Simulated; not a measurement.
# C6H9NO: results and run times by method

C6H9NO (SMILES COC1CCC1C#N) has 17 atoms, and is taken here as neutral and with spin multiplicity 1. A run at the CCSD(T)/def2-SVP level (157 basis functions) took 2.2 min, on 2 threads of an Intel Xeon at 2.5 GHz (Skylake/Cascade Lake). Every run below took under five minutes.

Neighbour distances: C–O 1.39 to 1.41 Å, C–N 1.16 Å, C–C 1.46 to 1.58 Å, C–H 1.10 to 1.11 Å. Single points, computed with an electronic-structure code. Each one ran with 2 threads of an Intel Xeon at 2.5 GHz (Skylake/Cascade Lake).

| Method | Basis | Energy (hartree) | Correlation energy (hartree) | HOMO–LUMO gap (eV) | Dipole (D) | Wall time | Notes |
| --- | --- | --- | --- | --- | --- | --- | --- |
| PBE0 | def2-SVPD (235 functions) | −363.30768 | – | 8.14 | 3.23 | 22 s | also forces |
| MP2 | def2-TZVPP (374 functions) | −363.26371 | −1.41466 | – | – | 43 s | 8 frozen orbitals |
| CCSD(T) | def2-SVP (157 functions) | −362.69784 | −1.25911 | – | – | 2.2 min | 8 frozen orbitals |

No ratio to PBE0/def2-SVPD is drawn for MP2/def2-TZVPP or CCSD(T)/def2-SVP, since the runs differ in settings.

Another geometry was used too. Neighbour distances: C–O 1.40 to 1.41 Å, C–N 1.14 Å, C–C 1.43 to 1.55 Å, C–H 1.09 to 1.10 Å. Single point, computed with an electronic-structure code. Settings: def2-SVP (157 functions); no search from other starts. r²SCAN-D4 took 6.0 s on 2 threads of an Intel Xeon at 2.5 GHz (Skylake/Cascade Lake). Result: energy −363.48784 hartree, HOMO–LUMO gap 6.49 eV.

The CCSD(T)/def2-SVP run was launched with `dft run input.yaml --threads 2 --pin off --max-ram 5220MiB --events-out events.jsonl --progress --plain --runs-dir runs`.

Times are wall-clock times, each measured once on a host shared with other jobs, which makes it rough. The program was a development build of December 2026, and later builds may differ in speed. Unless noted, its times include a search for a lower state from other starts. Results belong to these settings; their convergence is not shown here.
